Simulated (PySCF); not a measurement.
# C4H5NO: results and run times by method

C4H5NO (SMILES O=CNC1=CC1) has 11 atoms, and is taken here as neutral and with spin multiplicity 1. An NMR calculation at the PBE0/pcSseg-1 level (127 basis functions) finished in 8.8 s in PySCF, on 1 thread of an Arm Neoverse V2. Every run below took under a minute.

Neighbour distances include: C–O 1.20 Å, C–N 1.36 to 1.37 Å, C–C 1.30 to 1.51 Å, N–H 1.01 Å. NMR calculation with field gradients, computed with PySCF 2.14.0 (with in-house routines). Settings: pcSseg-1 (127 functions); density fitting. PBE0 took 8.8 s on 1 thread of an Arm Neoverse V2. Result: mean C shielding 93.5 ppm, mean H shielding 26.89 ppm, HOMO–LUMO gap 6.13 eV.

The geometry is the same as above. Single point, computed with PySCF 2.14.0 (with in-house routines). Settings: def2-TZVP (216 functions); density fitting. r²SCAN took 29 s on 1 thread of an Arm Neoverse V2. Result: energy −285.27427 hartree, HOMO–LUMO gap 4.29 eV, dipole 3.33 D.

Times are wall-clock times, each measured once on a host shared with other jobs, which makes it rough. The results hold for the settings shown, and need not be converged.
